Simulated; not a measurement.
The cost of calculations on ScTlO2

The system is a crystal of composition ScTlO2. A run at the r²SCAN level (8 atoms, 8×6×4 k mesh) finished in 29 s, on 2 threads of an Arm Neoverse V1. Every run below took under a minute.

Cell: 8 atoms, space group Pmmn, edges of 3.241, 4.032 and 10.202 Å, angles of 90°, 16.66 Å³ per atom. Single points with forces, stress and bands on a path, computed with an electronic-structure code. Settings: an 8×6×4 k mesh; no spin polarisation. Each one ran with 2 threads of an Arm Neoverse V1.

Method  Basis        Gap (eV)  Pressure (GPa)  Largest force (eV/Å)  Wall time
PBE     PAW, 420 eV  0.61      2.6             0.163                 13 s
r²SCAN  PAW, 500 eV  0.82      0.0             0.002                 29 s

No ratio is drawn from the two times, since the runs differ in settings.

The r²SCAN run was launched with:
    dft run input.yaml --threads 2 --pin off --max-ram 3686MiB --backend cpu --events-out ev --progress --plain --runs-dir out

Each time is the wall time of a single run on a host shared with other jobs, which makes it rough. The program was a development build of December 2026, and later builds may differ in speed. Gaps are read on the k mesh, which can miss the band edges. The results hold for the settings shown, and need not be converged.
